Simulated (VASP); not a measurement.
# Timings for PaO2: PBE, HSE06 and more

The system is a crystal of composition PaO2. A run at the HSE06 level (3 atoms, 4×4×4 k mesh) took 73 min in VASP, with 1 MPI rank on an Intel Xeon.

Cell: 3 atoms, space group Fm-3m, edges of 3.893 Å, angles of 60°, 13.90 Å³ per atom. Single points, computed with VASP 6.6.1. Settings: a 4×4×4 k mesh. Hardware for each run: 1 MPI rank on an Intel Xeon.
- PBE (plane waves to 600 eV with PAW (O, Pa); spin-polarised; also populations): 18 s; no gap, pressure −4.3 GPa, net moment 0.55 μB
- r²SCAN (plane waves to 800 eV with PAW (O, Pa); no spin polarisation): 53 s; no gap, pressure −6.9 GPa
- HSE06 (plane waves to 520 eV with PAW (O, Pa); spin-polarised; also populations): 73 min; no gap, pressure −8.8 GPa, net moment 1.00 μB

No ratio to PBE is drawn for r²SCAN or HSE06, since the runs differ in settings. The times of r²SCAN and HSE06 include a first step with PBE, which took 14 s and 17 s.

Each step of the HSE06 run was launched with `mpirun -np 1 vasp_std > vasp.out`.

Each time is the wall time of a single run on a host shared with other jobs, which makes it rough. The 4×4×4 mesh is coarse, and a denser one would cost more. Results belong to these settings; their convergence is not shown here.
